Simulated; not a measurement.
# What r²SCAN and HSE06 cost for Sr32MgO32

The system is a supercell of composition Sr32MgO32 with a charge of +2 per cell. A run at the HSE06 level (65 atoms, 1×1×1 shifted k mesh) finished in 15 s, on one NVIDIA GB200 GPU and 8 threads of an Arm Neoverse V2. Every run below took under a minute.

Cell: 65 atoms, edges of 10.245 Å, angles of 90°, 16.55 Å³ per atom. Single points with forces, populations and analysis of states, run with an electronic-structure code. Settings: a 1×1×1 shifted k mesh; no spin polarisation; symmetry off. Each one ran with one NVIDIA GB200 GPU and 8 threads of an Arm Neoverse V2.

| Method | Basis | Gap (eV) | Largest force (eV/Å) | Wall time |
| --- | --- | --- | --- | --- |
| r²SCAN | PAW, 500 eV | 4.39 | 0.125 | 3.8 s |
| HSE06 | PAW, 420 eV | 5.43 | 0.151 | 15 s |

No ratio is drawn from the two times, since the runs differ in settings.

The HSE06 run was launched with `dft run in.yaml --threads 8 --pin off --max-ram 118750MiB --runs-dir r --events-out ev --progress --plain --backend cuda --devices 0, --max-vram 170GiB`.

Each time is the wall time of a single run on a shared host, where other jobs can slow it. Other jobs may have used the GPU too. The times of the program are those of a development build of December 2026. Gaps lie between the cell's highest filled and lowest empty level on the k mesh. The results hold for the settings shown, and need not be converged.
